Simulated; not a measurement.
# The cost of calculations on CH6NO2

CH6NO2 (SMILES [NH3+]OCO) has 10 atoms, and is taken here with a charge of +1 and with spin multiplicity 1. A run at the CCSD(T)/def2-TZVP level (160 basis functions) needed 22 s, on 2 threads of an Intel Xeon Platinum 8488C (Sapphire Rapids).

Neighbour distances include: N–O 1.38 Å, C–O 1.36 to 1.45 Å, O–H 0.97 Å, N–H 1.03 to 1.04 Å. Single points, run with an electronic-structure code. Each run used 2 threads of an Intel Xeon Platinum 8488C (Sapphire Rapids).
- PBE0 (def2-TZVPD, 208 functions; also forces): 3.3 s; energy −246.42546 hartree, HOMO–LUMO gap 9.52 eV
- CCSD(T) (def2-TZVP, 160 functions; 4 frozen orbitals): 22 s; energy −246.23030 hartree, correlation energy −0.90190 hartree

No cost ratio is given, since the runs differ in settings.

Another geometry was used too. Neighbour distances include: N–O 1.41 Å, C–O 1.38 to 1.45 Å, O–H 0.97 Å, N–H 1.03 to 1.06 Å. Single point, run with an electronic-structure code. Settings: def2-SVP (86 functions); no search from other starts. r²SCAN-D4 took 0.77 s on 2 threads of an Intel Xeon Platinum 8488C (Sapphire Rapids). Result: energy −246.26849 hartree.

The CCSD(T)/def2-TZVP run was launched with `dft run input.yaml --threads 2 --pin off --max-ram 4350MiB --events-out events.jsonl --progress --plain --runs-dir runs`.

Each time is the wall time of a single run on a shared host, where other jobs can slow it. The times of the program are those of a development build of December 2026. Unless noted, its times include a search for a lower state from other starts. Results belong to these settings; their convergence is not shown here.
